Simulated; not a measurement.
Timings for C6H24NSi4Ta: PBE, PBE0 and more

C6H24NSi4Ta has 36 atoms, and is taken here with a charge of +1 and with spin multiplicity 2. A run at the PBE0-D4/def2-SVP level (322 basis functions) took 1.9 min, on 4 threads of an Arm Neoverse V1. Every run below took under five minutes.

Neighbour distances include: Ta–Si 3.38 Å, Ta–N 1.78 Å, Ta–C 2.16 Å, Si–N 1.76 Å. Single points, computed with an electronic-structure code. Settings: def2-SVP (322 functions); unrestricted; no search from other starts; core potential. Hardware for each run: 4 threads of an Arm Neoverse V1.

Method     Energy (hartree)  Wall time  Notes
PBE-D4     −1511.08040       59 s       started from an earlier run
r²SCAN-D4  −1511.79538       2.2 min    started from an earlier run
PBE0-D4    −1511.19453       1.9 min

No ratio to PBE-D4 is drawn for r²SCAN-D4 or PBE0-D4, because of different settings or a start from an earlier run.

The PBE0-D4 run was launched with:
    dft run in.yaml --threads 4 --pin off --events-out ev --progress --plain --max-ram 6963MiB

Each time is the wall time of a single run on a host shared with other jobs, which makes it rough. The times of the program are those of a development build of December 2026. Results belong to these settings; their convergence is not shown here.
